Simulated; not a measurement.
Timings for BSi2H5F2: HF and r²SCAN

BSi2H5F2 (SMILES F[SiH](F)[BH2-][SiH2+]) has 10 atoms, and is taken here as neutral and with spin multiplicity 1. A run at the r²SCAN-D4/def2-SVP level (103 basis functions) needed 0.96 s, on 2 threads of an Intel Xeon 6975P-C (Granite Rapids). Every run below took under ten seconds.

Neighbour distances: Si–F 1.63 Å, B–Si 1.93 to 1.98 Å, Si–H 1.46 to 1.48 Å, B–H 1.20 Å. Single points, run with an electronic-structure code. Each one ran with 2 threads of an Intel Xeon 6975P-C (Granite Rapids).

Method     Basis                     Energy (hartree)  HOMO–LUMO gap (eV)  Wall time  Notes
r²SCAN-D4  def2-SVP (103 functions)  −806.06876        3.04                0.96 s     no search from other starts
HF         STO-3G (38 functions)     −794.54051        –                   0.12 s

No cost ratio is given, since the runs differ in settings.

The r²SCAN-D4/def2-SVP run was launched with:
    dft run input.yaml --threads 2 --pin off --max-ram 4350MiB --events-out events.jsonl --progress --plain --runs-dir runs

Each time is the wall time of a single run on a host shared with other jobs, which makes it rough. The program was a development build of December 2026, and later builds may differ in speed. Unless noted, its times include a search for a lower state from other starts. The results hold for the settings shown, and need not be converged.
